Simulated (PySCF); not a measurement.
C3H4N2OSi: results and run times by method

C3H4N2OSi (SMILES N#CC(C#N)O[SiH3]) has 11 atoms, and is taken here as neutral and with spin multiplicity 1. An NMR calculation at the B3LYP/pcSseg-1 level (146 basis functions) needed 13 s in PySCF, on 1 thread of an Arm Neoverse V2. Every run below took under a minute.

Neighbour distances include: Si–O 1.69 Å, C–O 1.38 Å, C–N 1.15 to 1.16 Å, C–C 1.47 to 1.48 Å. NMR calculations, computed with PySCF 2.14.0 (with in-house routines). Settings: pcSseg-1 (146 functions); density fitting. Each run used 1 thread of an Arm Neoverse V2.

Method     Mean C shielding (ppm)  Mean H shielding (ppm)  HOMO–LUMO gap (eV)  Wall time
B97-D      88.4                    26.51                   5.76                16 s
KT3        95.2                    26.46                   5.78                16 s
B3LYP      84.8                    26.57                   7.72                13 s
BHandHLYP  88.4                    26.80                   10.77               13 s
mPW1PW91   88.4                    26.47                   8.21                11 s

On like hardware and at like settings, B3LYP took about 0.83 times as long as B97-D. A ratio under one can come from fewer iterations or a quieter host.

Each time is the wall time of a single run on a host shared with other jobs, which makes it rough. Results belong to these settings; their convergence is not shown here.
